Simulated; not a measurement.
# The cost of calculations on Ru2GaSi2

The system is a crystal of composition Ru2GaSi2. A relaxation of cell and atoms at the r²SCAN level (5 atoms, 8×8×8 k mesh) finished in 1.7 min, on 1 thread of an Arm Neoverse V2. Every run below took under five minutes.

Starting cell: 5 atoms, space group I4/mmm, edges of 5.234 Å, angles of 136.4°, 136.4° and 63.4°, 13.48 Å³ per atom. Relaxation of cell and atoms, run with an electronic-structure code. Settings: plane waves to 500 eV with PAW; an 8×8×8 k mesh; no spin polarisation. r²SCAN took 1.7 min on 1 thread of an Arm Neoverse V2. Result: relaxed volume 15.37 Å³/atom, no gap.

Starting cell: 5 atoms, space group I4/mmm, edges of 5.212 Å, angles of 136.5°, 136.5° and 63.2°, 13.24 Å³ per atom. Relaxation of cell and atoms, run with an electronic-structure code. Settings: plane waves to 420 eV with PAW; an 8×8×8 k mesh; no spin polarisation. PBEsol took 29 s on 1 thread of an Intel Xeon Platinum 8488C (Sapphire Rapids). Result: relaxed volume 15.20 Å³/atom, no gap.

The r²SCAN run was launched with `dft run input.yaml --threads 1 --pin off --max-ram 2560MiB --backend cpu --events-out ev --progress --plain --runs-dir out`.

Each time is the wall time of a single run on a host shared with other jobs, which makes it rough. The times of the program are those of a development build of December 2026. Results belong to these settings; their convergence is not shown here.
